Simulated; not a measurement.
# How long does CCSD(T) take for C2H7InSe?

C2H7InSe (SMILES [CH3][In]([CH3])[SeH]) has 11 atoms, and is taken here as neutral and with spin multiplicity 1. A run at the CCSD(T)/def2-TZVPP level (258 basis functions) finished in 5.7 min, on 4 threads of an Arm Neoverse V2.

Neighbour distances: In–Se 2.53 Å, In–C 2.15 Å, Se–H 1.47 Å, C–H 1.09 Å. Single points, run with an electronic-structure code. Settings: core potential. Hardware for each run: 4 threads of an Arm Neoverse V2.

| Method | Basis | Energy (hartree) | Correlation energy (hartree) | HOMO–LUMO gap (eV) | Dipole (D) | Wall time | Notes |
| --- | --- | --- | --- | --- | --- | --- | --- |
| LDA | def2-TZVPP (258 functions) | −2667.65924 | – | 3.84 | – | 1.4 s |  |
| revPBE-D4 | def2-TZVPP (258 functions) | −2672.02717 | – | 4.01 | – | 2.4 s |  |
| B97M-V | def2-TZVPP (258 functions) | −2671.74354 | – | 4.26 | – | 12 s |  |
| r²SCAN-D4 | def2-TZVPP (258 functions) | −2672.19084 | – | 4.44 | 2.43 | 5.5 s | also forces |
| HSE06-D4 | def2-TZVPP (258 functions) | −2671.79772 | – | 4.98 | – | 4.2 s |  |
| PBE0-D4 | def2-TZVPP (258 functions) | −2671.80175 | – | 5.73 | – | 3.8 s |  |
| r²SCANh-D4 | def2-TZVPP (258 functions) | −2672.17157 | – | 5.09 | – | 6.5 s |  |
| PBE-QIDH | def2-TZVPP (258 functions) | −2671.26485 | – | – | – | 7.5 s | 15 frozen orbitals |
| MP2 | def2-QZVPP (495 functions) | −2670.42599 | −1.44326 | – | – | 26 s | 15 frozen orbitals |
| RPA@PBE | def2-TZVPP (258 functions) | −2670.32327 | −1.45073 | – | – | 7.5 s | 15 frozen orbitals |
| CCSD(T) | def2-TZVPP (258 functions) | −2669.92193 | −0.99173 | – | – | 5.7 min | 15 frozen orbitals |

On like hardware and at like settings, PBE-QIDH/def2-TZVPP took about 5.2 times as long as LDA/def2-TZVPP, RPA@PBE/def2-TZVPP about 5.2 times and CCSD(T)/def2-TZVPP about 230 times. No ratio to LDA/def2-TZVPP is drawn for r²SCAN-D4/def2-TZVPP or MP2/def2-QZVPP, since the runs differ in settings.

The CCSD(T)/def2-TZVPP run was launched with `dft run in.yaml --threads 4 --pin off --events-out ev --progress --plain --max-ram 10444MiB`.

Each time is the wall time of a single run on a shared host, where other jobs can slow it. The program was a development build of December 2026, and later builds may differ in speed. Unless noted, its times include a search for a lower state from other starts. Results belong to these settings; their convergence is not shown here.
